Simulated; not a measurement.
# What PBE and HSE06 cost for LaCuS2

The system is a crystal of composition LaCuS2. A run at the HSE06 level (8 atoms, 4×4×4 k mesh) finished in 2.9 min, on one NVIDIA H100 GPU and 2 threads of an AMD EPYC 7R13 (Zen 3).

Cell: 8 atoms, space group I4_1/amd, edges of 6.589 Å, angles of 127.4°, 127.4° and 77.6°, 21.88 Å³ per atom. Single points with forces, stress and bands on a path, computed with an electronic-structure code. Settings: no spin polarisation.

| Method | Basis | k mesh | Gap (eV) | Pressure (GPa) | Largest force (eV/Å) | Wall time | Hardware | Notes |
| --- | --- | --- | --- | --- | --- | --- | --- | --- |
| PBE | PAW, 420 eV | 6×6×6 | 0.59 | 0.3 | 0.045 | 13 s | 2 threads, AMD EPYC 7R13 (Zen 3) |  |
| r²SCAN | PAW, 500 eV | 6×6×6 | 0.74 | 0.0 | 0.004 | 16 s | 2 threads, AMD EPYC 7R13 (Zen 3) |  |
| HSE06 | PAW, 420 eV | 4×4×4 | 1.39 | 0.4 | 0.270 | 2.9 min | 1 × NVIDIA H100 + 2 threads, AMD EPYC 7R13 (Zen 3) | also fields on a grid |
| PBE0 | PAW, 420 eV | 4×4×4 | 2.09 | 0.4 | 0.265 | 3.3 min | 1 × NVIDIA H100 + 2 threads, AMD EPYC 7R13 (Zen 3) |  |

No ratio to PBE is drawn for r²SCAN, HSE06 or PBE0, since the runs differ in hardware or settings.

Starting cell: 8 atoms, space group I4_1/amd, edges of 6.595 Å, angles of 127.3°, 127.3° and 77.8°, 22.01 Å³ per atom. Relaxation of cell and atoms, computed with an electronic-structure code. Settings: plane waves to 500 eV with PAW; a 6×6×6 k mesh; no spin polarisation. r²SCAN took 54 s on 2 threads of an AMD EPYC 7R13 (Zen 3). Result: relaxed volume 21.88 Å³/atom, gap 0.74 eV.

The r²SCAN (relaxation) run was launched with `dft run input.yaml --threads 2 --pin off --max-ram 20275MiB --backend cpu --events-out ev --progress --plain --runs-dir out`.

Each time is the wall time of a single run on a host shared with other jobs, which makes it rough. Other jobs may have used the GPU too. The program was a development build of December 2026, and later builds may differ in speed. Gaps are read on the k mesh, which can miss the band edges. The results hold for the settings shown, and need not be converged.
